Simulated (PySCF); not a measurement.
# Timings for C6H8F2O: LC-ωPBE and PBE0

C6H8F2O (SMILES C=CC=C(OC)C(F)F) has 17 atoms, and is taken here as neutral and with spin multiplicity 1. An NMR calculation at the PBE0/pcSseg-1 level (193 basis functions) finished in 30 s in PySCF, on 1 thread of an Arm Neoverse V1.

Neighbour distances: C–F 1.35 to 1.37 Å, C–O 1.36 to 1.41 Å, C–C 1.33 to 1.51 Å, C–H 1.07 to 1.10 Å. NMR calculations, computed with PySCF 2.14.0 (with in-house routines). Settings: pcSseg-1 (193 functions); density fitting; continuum solvent, methanol. Hardware for each run: 1 thread of an Arm Neoverse V1.

| Method | Mean C shielding (ppm) | Mean H shielding (ppm) | HOMO–LUMO gap (eV) | Wall time |
| --- | --- | --- | --- | --- |
| LC-ωPBE | 69.8 | 26.14 | 10.05 | 36 s |
| PBE0 | 68.6 | 26.11 | 5.34 | 30 s |

Times are wall-clock times, each measured once on a host shared with other jobs, which makes it rough. Results belong to these settings; their convergence is not shown here.
